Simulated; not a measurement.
# C4H8OSi2: results and run times by method

C4H8OSi2 (SMILES C=C[SiH]1C=C[SiH2]O1) has 15 atoms, and is taken here as neutral and with spin multiplicity 3, which need not be its ground state. A run at the PBE0/def2-SVPD level (215 basis functions) needed 11 s, on 4 threads of an Arm Neoverse V1. Every run below took under a minute.

Neighbour distances include: Si–O 1.68 Å, Si–C 1.86 to 1.89 Å, C–C 1.34 to 1.35 Å, Si–H 1.49 Å. Single point, computed with an electronic-structure code. Settings: def2-SVPD (215 functions); unrestricted. PBE0 took 11 s on 4 threads of an Arm Neoverse V1. Result: energy −810.48966 hartree.

Another geometry was used too. Neighbour distances include: Si–O 1.64 to 1.65 Å, Si–C 1.88 to 1.89 Å, C–C 1.32 to 1.33 Å, Si–H 1.46 Å. Single point, computed with an electronic-structure code. Settings: def2-SVP (146 functions); unrestricted; no search from other starts. r²SCAN-D4 took 5.4 s on 4 threads of an Arm Neoverse V1. Result: energy −810.79602 hartree.

The PBE0/def2-SVPD run was launched with `dft run input.yaml --threads 4 --pin off --max-ram 7830MiB --events-out events.jsonl --progress --plain --runs-dir runs`.

Times are wall-clock times, each measured once on a host shared with other jobs, which makes it rough. The program was a development build of December 2026, and later builds may differ in speed. Unless noted, its times include a search for a lower state from other starts. The results hold for the settings shown, and need not be converged.
